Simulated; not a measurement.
# Ca5GeN2 at 2 levels of theory: results, times and hardware

The system is a crystal of composition Ca5GeN2. A run at the r²SCAN level (16 atoms, 6×6×6 k mesh) took 56 s, on 1 thread of an Intel Xeon 6975P-C (Granite Rapids). Every run below took under five minutes.

Cell: 16 atoms, space group I4/mcm, edges of 8.281 Å, angles of 129.8°, 129.8° and 73.7°, 20.43 Å³ per atom. Single points with forces and stress, run with an electronic-structure code. Settings: a 6×6×6 k mesh; no spin polarisation. Each run used 1 thread of an Intel Xeon 6975P-C (Granite Rapids).
- PBE (plane waves to 420 eV with PAW; also bands on a path, DOS, populations and fields on a grid): 2.5 min; no gap, pressure 0.0 GPa, largest force 0.002 eV/Å
- r²SCAN (plane waves to 500 eV with PAW): 56 s; gap 0.26 eV, pressure −1.2 GPa, largest force 0.124 eV/Å

No cost ratio is given, since the runs differ in settings.

The r²SCAN run was launched with `dft run input.yaml --threads 1 --pin off --max-ram 2560MiB --backend cpu --events-out ev --progress --plain --runs-dir out`.

Times are wall-clock times, each measured once on a host shared with other jobs, which makes it rough. The times of the program are those of a development build of December 2026. Gaps are read on the k mesh, which can miss the band edges. Results belong to these settings; their convergence is not shown here.
